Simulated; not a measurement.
# CH3GeLiSn: results and run times by method

CH3GeLiSn has 7 atoms, and is taken here as neutral and with spin multiplicity 1. A run at the r²SCAN-D4/def2-SVP level (96 basis functions) finished in 3.9 s, on 2 threads of an Arm Neoverse V1. Every run below took under ten seconds.

Neighbour distances include: Sn–Ge 2.67 Å, Sn–C 2.23 Å, Ge–C 2.01 Å, Li–Ge 2.61 Å. Single points, computed with an electronic-structure code. Each one ran with 2 threads of an Arm Neoverse V1.

| Method | Basis | Energy (hartree) | Wall time | Notes |
| --- | --- | --- | --- | --- |
| r²SCAN-D4 | def2-SVP (96 functions) | −2338.37397 | 3.9 s | no search from other starts; core potential |
| HF | STO-3G (58 functions) | −8061.42937 | 0.66 s |  |

No cost ratio is given, since the runs differ in settings.

The r²SCAN-D4/def2-SVP run was launched with `dft run input.yaml --threads 2 --pin off --max-ram 4350MiB --events-out events.jsonl --progress --plain --runs-dir runs`.

Each time is the wall time of a single run on a shared host, where other jobs can slow it. The program was a development build of December 2026, and later builds may differ in speed. Unless noted, its times include a search for a lower state from other starts. Results belong to these settings; their convergence is not shown here.
